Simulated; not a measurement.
# C5H14FSi at 12 levels of theory: results, times and hardware

C5H14FSi has 21 atoms, and is taken here as neutral and with spin multiplicity 2. A run at the CCSD(T)/def2-TZVPP level (424 basis functions) took 1.8 min, on one NVIDIA H100 GPU and 4 threads of an AMD EPYC 7R13 (Zen 3). Every run below took under five minutes.

Neighbour distances: Si–C 1.85 to 1.88 Å, C–F 1.38 Å, C–H 1.09 Å. No bond of normal length joins CH3F and C4H11Si, which come within 2.67 Å. The geometry need not be a minimum. Single points, computed with an electronic-structure code. Settings: unrestricted.

| Method | Basis | Energy (hartree) | Correlation energy (hartree) | Wall time | Hardware | Notes |
| --- | --- | --- | --- | --- | --- | --- |
| BLYP-D4 | def2-TZVPP (424 functions) | −588.28693 | – | 6.0 s | 1 × NVIDIA H100 + 4 threads, AMD EPYC 7R13 (Zen 3) |  |
| PBE-D4 | def2-TZVPP (424 functions) | −587.86811 | – | 6.0 s | 1 × NVIDIA H100 + 4 threads, AMD EPYC 7R13 (Zen 3) |  |
| B97M-V | def2-TZVPP (424 functions) | −588.29265 | – | 11 s | 1 × NVIDIA H100 + 4 threads, AMD EPYC 7R13 (Zen 3) |  |
| r²SCAN-D4 | def2-TZVPP (424 functions) | −588.20746 | – | 7.5 s | 1 × NVIDIA H100 + 4 threads, AMD EPYC 7R13 (Zen 3) |  |
| HF | STO-3G (53 functions) | −578.82212 | – | 0.40 s | 4 threads, AMD EPYC 7R13 (Zen 3) |  |
| B3LYP-D4 | def2-TZVPP (424 functions) | −588.45893 | – | 6.0 s | 1 × NVIDIA H100 + 4 threads, AMD EPYC 7R13 (Zen 3) |  |
| PBE0-D4 | def2-TZVPP (424 functions) | −587.93899 | – | 7.0 s | 1 × NVIDIA H100 + 4 threads, AMD EPYC 7R13 (Zen 3) |  |
| ωB97M-V | def2-TZVPP (424 functions) | −588.21787 | – | 8.0 s | 1 × NVIDIA H100 + 4 threads, AMD EPYC 7R13 (Zen 3) |  |
| B2PLYP | def2-TZVPP (424 functions) | −588.02209 | – | 3.9 s | 1 × NVIDIA H100 + 4 threads, AMD EPYC 7R13 (Zen 3) | 11 frozen orbitals |
| MP2 | def2-QZVPP (832 functions) | −587.33564 | −1.33111 | 6.0 s | 1 × NVIDIA H100 + 4 threads, AMD EPYC 7R13 (Zen 3) | 11 frozen orbitals |
| RPA@PBE | def2-TZVPP (424 functions) | −588.02047 | −2.11482 | 5.5 s | 1 × NVIDIA H100 + 4 threads, AMD EPYC 7R13 (Zen 3) | 11 frozen orbitals |
| CCSD(T) | def2-TZVPP (424 functions) | −587.35536 | −1.37369 | 1.8 min | 1 × NVIDIA H100 + 4 threads, AMD EPYC 7R13 (Zen 3) | 11 frozen orbitals |

No ratio to PBE-D4/def2-TZVPP is drawn for the higher levels, because of different settings or searches for a lower state.

The CCSD(T)/def2-TZVPP run was launched with `dft run in.yaml --threads 4 --pin off --events-out ev --progress --plain --max-ram 46080MiB --backend cuda --devices 0, --max-vram 37GiB`.

Each time is the wall time of a single run on a shared host, where other jobs can slow it. Other jobs may have used the GPU too. The times of the program are those of a development build of December 2026. Unless noted, its times include a search for a lower state from other starts. The results hold for the settings shown, and need not be converged.
